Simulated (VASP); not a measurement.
What PBE and r²SCAN cost for MgTm

The system is a crystal of composition MgTm. A run at the r²SCAN level (2 atoms, 8×8×8 k mesh) took 8.2 min in VASP, with 1 MPI rank on an AMD EPYC (Zen 5). Every run below took under ten minutes.

Cell: 2 atoms, space group Pm-3m, edges of 3.749 Å, angles of 90°, 26.35 Å³ per atom. Single points with populations, run with VASP 6.6.1. Settings: spin-polarised.

Method    Basis                 k mesh  Gap (eV)  Pressure (GPa)  Net moment (μB)  Wall time  Hardware                                         Notes
PBE       PAW (Mg, Tm), 600 eV  9×9×9   none      2.7             1.26             2.9 min    1 MPI rank, AMD EPYC 9R14 (Zen 4)                also fields on a grid
PBEsol+U  PAW (Mg, Tm), 520 eV  7×7×7   –         4.0             1.00             84 s       1 MPI rank, Intel Xeon 6975P-C (Granite Rapids)  U = 7 eV on Tm; total moment held
r²SCAN    PAW (Mg, Tm), 800 eV  8×8×8   –         1.6             1.91             8.2 min    1 MPI rank, AMD EPYC (Zen 5)                     total moment held

No ratio to PBE is drawn for r²SCAN, since the runs differ in hardware and settings. The time of r²SCAN includes a first step with PBE, which took 2.3 min.

Each step of the r²SCAN run was launched with:
    mpirun -np 1 vasp_std > vasp.out

Times are wall-clock times, each measured once on a host shared with other jobs, which makes it rough. Some runs may not have reached the lowest state. The results hold for the settings shown, and need not be converged.
